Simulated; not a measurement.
# How long does CCSD(T) take for Cu2S?

Cu2S has 3 atoms, and is taken here as neutral and with spin multiplicity 3, which need not be its ground state. A run at the CCSD(T)/def2-TZVPP level (170 basis functions) needed 24 s, on 4 threads of an Arm Neoverse V1, building on an earlier run. Every run below took under a minute.

Neighbour distances: Cu–Cu 2.45 Å, Cu–S 2.22 Å. Single points, computed with an electronic-structure code. Settings: unrestricted; no search from other starts. Each run used 4 threads of an Arm Neoverse V1.

| Method | Basis | Energy (hartree) | Correlation energy (hartree) | Wall time | Notes |
| --- | --- | --- | --- | --- | --- |
| PBE-D4 | def2-TZVP (127 functions) | −3678.60927 | – | 2.0 s | started from an earlier run |
| revPBE-D4 | def2-TZVP (127 functions) | −3678.99764 | – | 2.2 s | started from an earlier run |
| r²SCAN-D4 | def2-TZVP (127 functions) | −3679.20076 | – | 6.0 s | started from an earlier run |
| HF | STO-3G (45 functions) | −3634.21029 | – | 1.9 s |  |
| CAM-B3LYP-D4 | def2-TZVP (127 functions) | −3679.45622 | – | 4.8 s | started from an earlier run |
| HSE06-D4 | def2-TZVP (127 functions) | −3678.60421 | – | 3.4 s | started from an earlier run |
| r²SCAN0-D4 | def2-TZVP (127 functions) | −3679.07832 | – | 7.0 s | started from an earlier run |
| PBE-QIDH | def2-TZVP (127 functions) | −3677.94748 | – | 5.5 s | 23 frozen orbitals; started from an earlier run |
| MP2 | def2-TZVP (127 functions) | −3676.40588 | −0.99952 | 2.1 s | 23 frozen orbitals; started from an earlier run |
| RPA@PBE | def2-TZVP (127 functions) | −3676.62326 | −1.36551 | 3.3 s | 23 frozen orbitals; started from an earlier run |
| CCSD(T) | def2-TZVPP (170 functions) | −3676.50819 | −1.09638 | 24 s | 23 frozen orbitals; started from an earlier run |

No ratio to PBE-D4/def2-TZVP is drawn for the higher levels, because of different settings or a start from an earlier run. ⟨S²⟩ of the unrestricted determinant reaches 3.91, against 2.00 for a pure spin state.

The CCSD(T)/def2-TZVPP run was launched with `dft run in.yaml --threads 4 --pin off --events-out ev --progress --plain --max-ram 3916MiB`.

Times are wall-clock times, each measured once on a shared host, where other jobs can slow it. The times of the program are those of a development build of December 2026. The results hold for the settings shown, and need not be converged.
